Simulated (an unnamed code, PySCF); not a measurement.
# The cost of calculations on C4H8N2

C4H8N2 (SMILES CN1CCC=N1) has 14 atoms, and is taken here as neutral and with spin multiplicity 1. A TDDFT calculation at the PBE0/def2-SVPD level (184 basis functions) needed 16 s in PySCF, on 1 thread of an Arm Neoverse V2.

Neighbour distances: N–N 1.35 Å, C–N 1.27 to 1.47 Å, C–C 1.51 to 1.53 Å, C–H 1.07 to 1.10 Å. TDDFT calculations with polarisability, run with PySCF 2.14.0 (with in-house routines). Settings: density fitting. Hardware for each run: 1 thread of an Arm Neoverse V2.

| Method | Basis | Lowest singlet excitation (eV) | HOMO–LUMO gap (eV) | Wall time | Notes |
| --- | --- | --- | --- | --- | --- |
| HCTH407 | 6-31G (70 functions) | 5.25 | 4.15 | 6.3 s | 6 singlets and 2 triplets |
| PBE0 | def2-SVPD (184 functions) | 5.18 | 6.08 | 16 s | 6 singlets and 2 triplets |

No ratio is drawn from the two times, since the runs differ in settings.

Neighbour distances: N–N 1.35 Å, C–N 1.27 to 1.47 Å, C–C 1.51 to 1.53 Å, C–H 1.07 to 1.10 Å. Single point, run with the unnamed code. Settings: def2-SVP (124 functions); no search from other starts. r²SCAN-D4 result: energy −266.34110 hartree.

The r²SCAN-D4/def2-SVP run was launched with `dft run input.yaml --threads 2 --pin off --max-ram 4350MiB --events-out events.jsonl --progress --plain --runs-dir runs`.

Times are wall-clock times, each measured once on a shared host, where other jobs can slow it. The results hold for the settings shown, and need not be converged.
